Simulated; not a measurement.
What PBE and CCSD(T) cost for CH5Al2

CH5Al2 has 8 atoms, and is taken here with a charge of −1 and with spin multiplicity 1. A run at the CCSD(T)/def2-TZVPPD level (218 basis functions) finished in 46 s, on 2 threads of an Intel Xeon Platinum 8223CL. Every run below took under a minute.

Neighbour distances: Al–Al 2.60 Å, Al–C 2.02 Å, Al–H 1.65 to 1.66 Å, C–H 1.09 to 1.10 Å. Single points, computed with an electronic-structure code. Settings: def2-TZVPPD (218 functions). Hardware for each run: 2 threads of an Intel Xeon Platinum 8223CL.

Method     Energy (hartree)  Correlation energy (hartree)  HOMO–LUMO gap (eV)  Wall time  Notes
PBE-D4     −525.65722        –                             –                   2.5 s
r²SCAN-D4  −525.90230        –                             –                   3.8 s
B3LYP-D4   −526.05047        –                             –                   3.1 s
PBE0-D4    −525.70821        –                             2.37                3.0 s
ωB97M-V    −525.91119        –                             –                   9.5 s
CCSD(T)    −525.01968        −0.41824                      –                   46 s       11 frozen orbitals

At the same numerical settings on the same kind of machine, r²SCAN-D4 took about 1.5 times as long as PBE-D4, ωB97M-V about 3.9 times and CCSD(T) about 19 times. The highest filled level lies above zero in at least one run, where the extra charge is then held only by the finite basis.

The CCSD(T) run was launched with:
    dft run in.yaml --threads 2 --pin off --events-out ev --progress --plain --max-ram 4352MiB

Each time is the wall time of a single run on a host shared with other jobs, which makes it rough. The times of the program are those of a development build of December 2026. Unless noted, its times include a search for a lower state from other starts. The results hold for the settings shown, and need not be converged.
